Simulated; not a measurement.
# SnH5O2Cl at 2 levels of theory: results, times and hardware

SnH5O2Cl has 9 atoms, and is taken here as neutral and with spin multiplicity 1. A geometry optimisation at the BHLYP-D4/def2-SVP level (97 basis functions) needed 43 s, on 2 threads of an Intel Xeon 6975P-C (Granite Rapids).

Neighbour distances at the start: Sn–O 1.96 to 1.97 Å, Sn–H 1.69 to 1.71 Å, Cl–H 1.33 Å, O–H 0.95 to 0.96 Å. No bond of normal length joins SnH4O2 and HCl, which come within 2.20 Å. Geometry optimisation, run with an electronic-structure code. Settings: def2-SVP (97 functions); core potential. BHLYP-D4 took 43 s on 2 threads of an Intel Xeon 6975P-C (Granite Rapids). Result: energy −827.55751 hartree, dipole 3.17 D.

Neighbour distances at the start: Sn–O 1.99 to 2.02 Å, Sn–H 1.72 to 1.73 Å, Cl–H 1.34 Å, O–H 0.98 Å. No bond of normal length joins SnH4O2 and HCl, which come within 2.20 Å. Geometry optimisation, computed with an electronic-structure code. Settings: def2-SVP (97 functions); core potential. revPBE took 20 s on 2 threads of an Arm Neoverse V1. Result: energy −827.61388 hartree, dipole 3.20 D.

The BHLYP-D4 run was launched with `dft run input.yaml --threads 2 --pin off --max-ram 3072MiB --backend cpu --events-out ev --progress --plain --runs-dir out`.

Times are wall-clock times, each measured once on a host shared with other jobs, which makes it rough. The program was a development build of December 2026, and later builds may differ in speed. Unless noted, its times include a search for a lower state from other starts. Results belong to these settings; their convergence is not shown here.
